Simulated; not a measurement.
Timings for C2BO2: r²SCAN, CCSD(T) and more

C2BO2 (SMILES [C]#COB=O) has 5 atoms, and is taken here as neutral and with spin multiplicity 2. A run at the CCSD(T)/def2-SVP level (70 basis functions) needed 22 s, on 1 thread of an Arm Neoverse V1. Every run below took under a minute.

Neighbour distances: C–O 1.30 Å, B–O 1.20 to 1.35 Å, C–C 1.28 Å. Single points, run with an electronic-structure code. Settings: unrestricted. Hardware for each run: 1 thread of an Arm Neoverse V1.

Method   Basis                       Energy (hartree)  Correlation energy (hartree)  Wall time  Notes
MP2      def2-TZVPP (155 functions)  −250.92267        −0.78508                      20 s       5 frozen orbitals
CCSD(T)  def2-SVP (70 functions)     −250.52284        −0.68254                      22 s       5 frozen orbitals

No cost ratio is given, since the runs differ in settings. ⟨S²⟩ of the unrestricted determinant reaches 1.41, against 0.75 for a pure spin state. The T1 diagnostic reaches 0.075, so coupled cluster is less dependable here than usual.

Another geometry was used too. Neighbour distances: C–O 1.29 Å, B–O 1.19 to 1.30 Å, C–C 1.22 Å. Single point, computed with an electronic-structure code. Settings: def2-SVP (70 functions); unrestricted; no search from other starts. r²SCAN-D4 took 4.8 s on 1 thread of an Arm Neoverse V1. Result: energy −251.04165 hartree.

The CCSD(T)/def2-SVP run was launched with:
    dft run input.yaml --threads 1 --pin off --max-ram 2610MiB --events-out events.jsonl --progress --plain --runs-dir runs

Each time is the wall time of a single run on a host shared with other jobs, which makes it rough. The program was a development build of December 2026, and later builds may differ in speed. Unless noted, its times include a search for a lower state from other starts. The results hold for the settings shown, and need not be converged.
